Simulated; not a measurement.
# What PBE and r²SCAN cost for TaMo3

The system is a crystal of composition TaMo3. A relaxation of cell and atoms at the r²SCAN level (4 atoms, 12×12×12 k mesh) needed 93 s, on 1 thread of an Arm Neoverse V2. Every run below took under five minutes.

Starting cell: 4 atoms, space group Fm-3m, edges of 4.510 Å, angles of 60°, 16.22 Å³ per atom. Relaxation of cell and atoms, computed with an electronic-structure code. Settings: plane waves to 500 eV with PAW; a 12×12×12 k mesh; no spin polarisation. r²SCAN took 93 s on 1 thread of an Arm Neoverse V2. Result: relaxed volume 16.12 Å³/atom, no gap.

Starting cell: 4 atoms, space group Fm-3m, edges of 4.515 Å, angles of 60°, 16.28 Å³ per atom. Relaxation of cell and atoms, run with an electronic-structure code. Further output: fields on a grid. Settings: plane waves to 420 eV with PAW; a 12×12×12 k mesh; no spin polarisation. PBE took 44 s on 1 thread of an Intel Xeon at 2.7 GHz. Result: relaxed volume 16.30 Å³/atom, no gap.

The r²SCAN run was launched with `dft run input.yaml --threads 1 --pin off --max-ram 2560MiB --backend cpu --events-out ev --progress --plain --runs-dir out`.

Each time is the wall time of a single run on a host shared with other jobs, which makes it rough. The times of the program are those of a development build of December 2026. Results belong to these settings; their convergence is not shown here.
